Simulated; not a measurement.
# How long does r²SCAN take for GaSiH2OClF2?

GaSiH2OClF2 (SMILES [F][Ga-]([F])([Cl])[O+]=[SiH2]) has 8 atoms, and is taken here as neutral and with spin multiplicity 1. A run at the r²SCAN-D4/def2-SVP level (120 basis functions) finished in 3.3 s, on 2 threads of an Arm Neoverse V2. Every run below took under ten seconds.

Neighbour distances include: Ga–Cl 2.06 Å, Ga–F 1.76 to 1.80 Å, Ga–O 2.09 Å, Si–O 1.53 Å. Single points, run with an electronic-structure code. Each one ran with 2 threads of an Arm Neoverse V2.
- r²SCAN-D4 (def2-SVP, 120 functions; no search from other starts): 3.3 s; energy −2949.94334 hartree, HOMO–LUMO gap 4.30 eV
- HF (STO-3G, 53 functions): 0.42 s; energy −2912.19678 hartree

No ratio is drawn from the two times, since the runs differ in settings.

The r²SCAN-D4/def2-SVP run was launched with `dft run input.yaml --threads 2 --pin off --max-ram 4350MiB --events-out events.jsonl --progress --plain --runs-dir runs`.

Times are wall-clock times, each measured once on a shared host, where other jobs can slow it. The program was a development build of December 2026, and later builds may differ in speed. Unless noted, its times include a search for a lower state from other starts. Results belong to these settings; their convergence is not shown here.
